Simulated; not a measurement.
SiH5SF: results and run times by method

SiH5SF has 8 atoms, and is taken here as neutral and with spin multiplicity 1. A run at the CCSD(T)/def2-TZVPP level (185 basis functions) finished in 40 s, on 2 threads of an Arm Neoverse V1.

Neighbour distances: Si–S 2.16 Å, S–H 1.34 Å, Si–H 1.48 Å, F–H 0.94 Å. No bond of normal length joins SiH4S and HF, which come within 2.21 Å. The geometry need not be a minimum. Single points, computed with an electronic-structure code. Hardware for each run: 2 threads of an Arm Neoverse V1.

Method     Basis                       Energy (hartree)  Correlation energy (hartree)  HOMO–LUMO gap (eV)  Wall time  Notes
LDA        def2-TZVPP (185 functions)  −787.40654        –                             –                   1.1 s
PBE-D4     def2-TZVPP (185 functions)  −790.20459        –                             –                   1.8 s
B97M-V     def2-TZVPP (185 functions)  −790.41084        –                             –                   7.5 s
r²SCAN-D4  def2-TZVPP (185 functions)  −790.52860        –                             –                   3.6 s
HF         STO-3G (28 functions)       −779.68749        –                             –                   0.10 s
B3LYP-D4   def2-TZVPP (185 functions)  −790.68173        –                             –                   2.5 s
PBE0-D4    def2-TZVPP (185 functions)  −790.26975        –                             7.93                2.9 s
ωB97M-V    def2-TZVPP (185 functions)  −790.54076        –                             –                   8.0 s
PBE-QIDH   def2-TZVPP (185 functions)  −790.08642        –                             –                   4.1 s      11 frozen orbitals
MP2        def2-QZVPP (347 functions)  −789.57166        −0.63945                      –                   17 s       11 frozen orbitals
RPA@PBE    def2-TZVPP (185 functions)  −789.85991        −0.99476                      –                   3.5 s      11 frozen orbitals
CCSD(T)    def2-TZVPP (185 functions)  −789.55747        −0.65045                      –                   40 s       11 frozen orbitals

At the same numerical settings on the same kind of machine, PBE-QIDH/def2-TZVPP took about 2.3 times as long as PBE-D4/def2-TZVPP, RPA@PBE/def2-TZVPP about 2.0 times and CCSD(T)/def2-TZVPP about 23 times. No ratio to PBE-D4/def2-TZVPP is drawn for MP2/def2-QZVPP, since the runs differ in settings.

The CCSD(T)/def2-TZVPP run was launched with:
    dft run in.yaml --threads 2 --pin off --events-out ev --progress --plain --max-ram 4352MiB

Times are wall-clock times, each measured once on a host shared with other jobs, which makes it rough. The program was a development build of December 2026, and later builds may differ in speed. Unless noted, its times include a search for a lower state from other starts. Results belong to these settings; their convergence is not shown here.
